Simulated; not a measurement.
Timings for C8H10O2S: LDA, CCSD(T) and more

C8H10O2S (SMILES Cc1ccc(S(C)(=O)=O)cc1) has 21 atoms, and is taken here as neutral and with spin multiplicity 1. A run at the CCSD(T)/def2-TZVPP level (492 basis functions) finished in 87 s, on one NVIDIA H100 GPU and 4 threads of an AMD EPYC 7R13 (Zen 3). Every run below took under five minutes.

Neighbour distances: S–O 1.44 Å, C–S 1.76 to 1.77 Å, C–C 1.38 to 1.50 Å, C–H 1.08 to 1.09 Å. Single points, run with an electronic-structure code. Each run used one NVIDIA H100 GPU and 4 threads of an AMD EPYC 7R13 (Zen 3).

Method     Basis                       Energy (hartree)  Correlation energy (hartree)  HOMO–LUMO gap (eV)  Dipole (D)  Wall time  Notes
LDA        def2-TZVPP (492 functions)  −854.40594        –                             4.55                –           10 s
BLYP-D4    def2-TZVPP (492 functions)  −859.57651        –                             4.58                –           8.0 s
B97M-V     def2-TZVPP (492 functions)  −859.57679        –                             5.01                –           11 s
r²SCAN-D4  def2-TZVPP (492 functions)  −859.43118        –                             4.95                5.25        11 s       also forces
BHLYP-D4   def2-TZVPP (492 functions)  −859.44727        –                             8.34                –           8.1 s
HSE06-D4   def2-TZVPP (492 functions)  −859.01520        –                             5.73                –           8.1 s
PBE0-D4    def2-TZVPP (492 functions)  −859.04832        –                             6.49                –           6.5 s
PBE-QIDH   def2-TZVPP (492 functions)  −858.87380        –                             –                   –           10 s       15 frozen orbitals
MP2        def2-QZVPP (940 functions)  −858.31440        −2.08974                      –                   –           15 s       15 frozen orbitals
RPA@PBE    def2-TZVPP (492 functions)  −859.13907        −3.06929                      –                   –           11 s       15 frozen orbitals
CCSD(T)    def2-TZVPP (492 functions)  −858.27710        −2.08612                      –                   –           87 s       15 frozen orbitals

No ratio to LDA/def2-TZVPP is drawn for the higher levels, because of different settings or a GPU on a shared host.

The CCSD(T)/def2-TZVPP run was launched with:
    dft run in.yaml --threads 4 --pin off --events-out ev --progress --plain --max-ram 66560MiB --backend cuda --devices 0, --max-vram 37GiB

Times are wall-clock times, each measured once on a shared host, where other jobs can slow it. Other jobs may have used the GPU too. The program was a development build of December 2026, and later builds may differ in speed. Unless noted, its times include a search for a lower state from other starts. Results belong to these settings; their convergence is not shown here.
